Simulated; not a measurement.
# Timings for C2H9NSi3: HF and r²SCAN

C2H9NSi3 (SMILES C#CN([SiH3])[SiH2][SiH3]) has 15 atoms, and is taken here as neutral and with spin multiplicity 1. A run at the r²SCAN-D4/def2-SVP level (141 basis functions) needed 5.7 s, on 2 threads of an Intel Xeon at 2.5 GHz (Skylake/Cascade Lake). Every run below took under ten seconds.

Neighbour distances include: Si–Si 2.31 Å, Si–N 1.75 to 1.76 Å, C–N 1.34 Å, C–C 1.20 Å. Single points, computed with an electronic-structure code. Each run used 2 threads of an Intel Xeon at 2.5 GHz (Skylake/Cascade Lake).

| Method | Basis | Energy (hartree) | HOMO–LUMO gap (eV) | Wall time | Notes |
| --- | --- | --- | --- | --- | --- |
| r²SCAN-D4 | def2-SVP (141 functions) | −1004.26018 | 4.58 | 5.7 s | no search from other starts |
| HF | STO-3G (51 functions) | −990.56362 | – | 1.0 s |  |

No cost ratio is given, since the runs differ in settings.

The r²SCAN-D4/def2-SVP run was launched with `dft run input.yaml --threads 2 --pin off --max-ram 5220MiB --events-out events.jsonl --progress --plain --runs-dir runs`.

Times are wall-clock times, each measured once on a host shared with other jobs, which makes it rough. The times of the program are those of a development build of December 2026. Unless noted, its times include a search for a lower state from other starts. The results hold for the settings shown, and need not be converged.
